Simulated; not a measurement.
# Timings for SiO3: PBE, CCSDT(Q) and more

SiO3 has 4 atoms, and is taken here with a charge of +1 and with spin multiplicity 2. A run at the CCSDT(Q)/cc-pVDZ level (60 basis functions) finished in 53 s, on one NVIDIA H100 GPU and 2 threads of an AMD EPYC 7R13 (Zen 3). Every run below took under five minutes.

Neighbour distances: Si–O 1.55 Å. Single points, computed with an electronic-structure code. Settings: cc-pVDZ (60 functions); unrestricted.

| Method | Energy (hartree) | Correlation energy (hartree) | Wall time | Hardware | Notes |
| --- | --- | --- | --- | --- | --- |
| PBE | −514.25516 | – | 32 s | 1 thread, AMD EPYC 7R13 (Zen 3) |  |
| r²SCAN | −514.50331 | – | 82 s | 1 thread, AMD EPYC 7R13 (Zen 3) | also forces |
| HF | −513.11057 | – | 9.5 s | 1 thread, AMD EPYC 7R13 (Zen 3) |  |
| B3LYP | −514.64051 | – | 25 s | 1 thread, AMD EPYC 7R13 (Zen 3) |  |
| r²SCAN0 | −514.46534 | – | 40 s | 1 thread, AMD EPYC 7R13 (Zen 3) |  |
| ωB97M-V | −514.55824 | – | 72 s | 1 thread, AMD EPYC 7R13 (Zen 3) | also forces |
| B2PLYP | −514.32259 | – | 27 s | 1 thread, AMD EPYC 7R13 (Zen 3) | 8 frozen orbitals |
| RPA@PBE | −513.87545 | −0.95938 | 38 s | 1 thread, AMD EPYC 7R13 (Zen 3) | 8 frozen orbitals |
| CCSDT(Q) | −513.64257 | −0.53200 | 53 s | 1 × NVIDIA H100 + 2 threads, AMD EPYC 7R13 (Zen 3) | 8 frozen orbitals |

No ratio to PBE is drawn for the higher levels, because of different hardware or settings or searches for a lower state. ⟨S²⟩ of the unrestricted determinant reaches 1.75, against 0.75 for a pure spin state.

The CCSDT(Q) run was launched with `dft run in.yaml --threads 2 --pin off --events-out ev --progress --plain --max-ram 24576MiB --backend cuda --devices 0, --max-vram 18GiB`.

Times are wall-clock times, each measured once on a host shared with other jobs, which makes it rough. Other jobs may have used the GPU too. The times of the program are those of a development build of December 2026. Unless noted, its times include a search for a lower state from other starts. Results belong to these settings; their convergence is not shown here.
